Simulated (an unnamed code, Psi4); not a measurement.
# The cost of calculations on C2H3BeN

C2H3BeN has 7 atoms, and is taken here with a charge of +1 and with spin multiplicity 2. A run at the CCSD(T)/def2-TZVPP level (154 basis functions) finished in 47 s in the unnamed code, on 4 threads of an Arm Neoverse V1, building on an earlier run.

Neighbour distances: C–N 1.16 Å, Be–C 1.66 to 1.67 Å, C–H 1.10 Å. Single points, run with the unnamed code. Settings: unrestricted; no search from other starts; started from an earlier run. Each run used 4 threads of an Arm Neoverse V1.

| Method | Basis | Energy (hartree) | Correlation energy (hartree) | Wall time | Notes |
| --- | --- | --- | --- | --- | --- |
| PBE-D4 | def2-TZVP (130 functions) | −146.95231 | – | 1.6 s |  |
| r²SCAN-D4 | def2-TZVP (130 functions) | −147.05807 | – | 6.5 s |  |
| PBE0-D4 | def2-TZVP (130 functions) | −146.94676 | – | 2.7 s |  |
| CCSD(T) | def2-TZVPP (154 functions) | −146.82781 | −0.58963 | 47 s | 3 frozen orbitals |

No ratio to PBE-D4/def2-TZVP is drawn for r²SCAN-D4/def2-TZVP, PBE0-D4/def2-TZVP or CCSD(T)/def2-TZVPP, because of different settings or a start from an earlier run.

Another geometry was used too. Neighbour distances: C–N 1.15 Å, Be–C 1.69 to 1.71 Å, C–H 1.09 Å. Single points, computed with Psi4 1.11. Settings: def2-SVPD (96 functions); unrestricted. Each run used 1 thread of an Intel Xeon Platinum 8259CL (Cascade Lake).

| Method | Energy (hartree) | Notes |
| --- | --- | --- |
| HSE06 | −146.79476 | also forces |
| DSD-PBEP86 | −146.62933 | 3 frozen orbitals; density fitting for correlation |

The CCSD(T)/def2-TZVPP run was launched with `dft run in.yaml --threads 4 --pin off --events-out ev --progress --plain --max-ram 3916MiB`.

Each time is the wall time of a single run on a shared host, where other jobs can slow it. The unnamed code was a development build of December 2026, and later builds may differ in speed. Results belong to these settings; their convergence is not shown here.
